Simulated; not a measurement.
# What r²SCAN and CCSD(T) cost for AlH5SO2

AlH5SO2 (SMILES [OH][AlH-]([OH2+])[SH]) has 9 atoms, and is taken here as neutral and with spin multiplicity 1. A run at the CCSD(T)/def2-SVP level (89 basis functions) finished in 16 s, on 1 thread of an AMD EPYC (Zen 3). Every run below took under a minute.

Neighbour distances include: Al–S 2.26 Å, Al–O 1.75 to 2.02 Å, S–H 1.36 Å, Al–H 1.59 Å. Single points, run with an electronic-structure code. Each one ran with 1 thread of an AMD EPYC (Zen 3).
- PBE0 (def2-TZVPD, 214 functions; also forces): 30 s; energy −793.87759 hartree, HOMO–LUMO gap 6.63 eV, dipole 2.03 D
- MP2 (def2-TZVPP, 216 functions; 12 frozen orbitals): 22 s; energy −793.07517 hartree, correlation energy −0.77022 hartree
- CCSD(T) (def2-SVP, 89 functions; 12 frozen orbitals): 16 s; energy −792.53315 hartree, correlation energy −0.64418 hartree

No ratio to PBE0/def2-TZVPD is drawn for MP2/def2-TZVPP or CCSD(T)/def2-SVP, since the runs differ in settings. A busy host probably lengthened the run of MP2/def2-TZVPP.

Another geometry was used too. Neighbour distances include: Al–S 2.22 Å, Al–O 1.65 to 1.97 Å, S–H 1.32 Å, Al–H 1.53 Å. Single point, run with an electronic-structure code. Settings: def2-SVP (89 functions); no search from other starts. r²SCAN-D4 took 7.0 s on 1 thread of an AMD EPYC (Zen 3). Result: energy −793.74039 hartree.

The CCSD(T)/def2-SVP run was launched with `dft run input.yaml --threads 1 --pin off --max-ram 2610MiB --events-out events.jsonl --progress --plain --runs-dir runs`.

Each time is the wall time of a single run on a shared host, where other jobs can slow it. The times of the program are those of a development build of December 2026. Unless noted, its times include a search for a lower state from other starts. Results belong to these settings; their convergence is not shown here.
